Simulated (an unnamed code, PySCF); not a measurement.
What CCSD(T) cost for C4H8O

C4H8O (SMILES CC=C(C)O) has 13 atoms, and is taken here as neutral and with spin multiplicity 1. A run at the CCSD(T)/def2-TZVPP level (267 basis functions) finished in 1.7 min in the unnamed code, on 4 threads of an Intel Xeon Platinum 8375C (Ice Lake).

Neighbour distances: C–O 1.36 Å, C–C 1.33 to 1.49 Å, O–H 0.96 Å, C–H 1.08 to 1.09 Å. Single points, computed with the unnamed code. Each one ran with 4 threads of an Intel Xeon Platinum 8375C (Ice Lake).

Method     Basis                       Energy (hartree)  Correlation energy (hartree)  HOMO–LUMO gap (eV)  Dipole (D)  Wall time  Notes
LDA        def2-TZVPP (267 functions)  −230.52132        –                             5.06                –           1.2 s
BLYP-D4    def2-TZVPP (267 functions)  −232.46325        –                             4.93                –           1.8 s
B97M-V     def2-TZVPP (267 functions)  −232.52529        –                             5.55                –           6.0 s
r²SCAN-D4  def2-TZVPP (267 functions)  −232.40904        –                             5.69                0.94        3.4 s      also forces
HSE06-D4   def2-TZVPP (267 functions)  −232.26142        –                             6.35                –           2.5 s
PBE0-D4    def2-TZVPP (267 functions)  −232.27506        –                             7.13                –           2.5 s
ωB97X-V    def2-TZVPP (267 functions)  −232.47082        –                             11.36               –           5.5 s
PBE-QIDH   def2-TZVPP (267 functions)  −232.23402        –                             –                   –           4.2 s      5 frozen orbitals
MP2        def2-QZVPP (525 functions)  −232.05851        −0.97954                      –                   –           20 s       5 frozen orbitals
RPA@PBE    def2-TZVPP (267 functions)  −232.51246        −1.49490                      –                   –           7.0 s      5 frozen orbitals
CCSD(T)    def2-TZVPP (267 functions)  −232.06477        −0.99657                      –                   –           1.7 min    5 frozen orbitals

With matching settings and hardware, PBE-QIDH/def2-TZVPP took about 3.3 times as long as LDA/def2-TZVPP, RPA@PBE/def2-TZVPP about 5.6 times and CCSD(T)/def2-TZVPP about 83 times. No ratio to LDA/def2-TZVPP is drawn for r²SCAN-D4/def2-TZVPP or MP2/def2-QZVPP, since the runs differ in settings.

Another geometry was used too. Neighbour distances: C–O 1.36 Å, C–C 1.34 to 1.49 Å, O–H 0.96 Å, C–H 1.09 to 1.10 Å. Single points, run with PySCF 2.14.0 (with in-house routines). Settings: def2-TZVP (203 functions); density fitting. Each run used 1 thread of an AMD EPYC 7B13 (Zen 3).

Method         Energy (hartree)  HOMO–LUMO gap (eV)  Dipole (D)
PBE-D3(BJ)     −232.24806        4.88                1.85
r²SCAN-D3(BJ)  −232.40295        5.52                1.91
PBE0-D3(BJ)    −232.26961        6.90                1.91

The CCSD(T)/def2-TZVPP run was launched with:
    dft run in.yaml --threads 4 --pin off --events-out ev --progress --plain --max-ram 10444MiB

Times are wall-clock times, each measured once on a host shared with other jobs, which makes it rough. The times of the unnamed code are those of a development build of December 2026. Unless noted, its times include a search for a lower state from other starts. The results hold for the settings shown, and need not be converged.
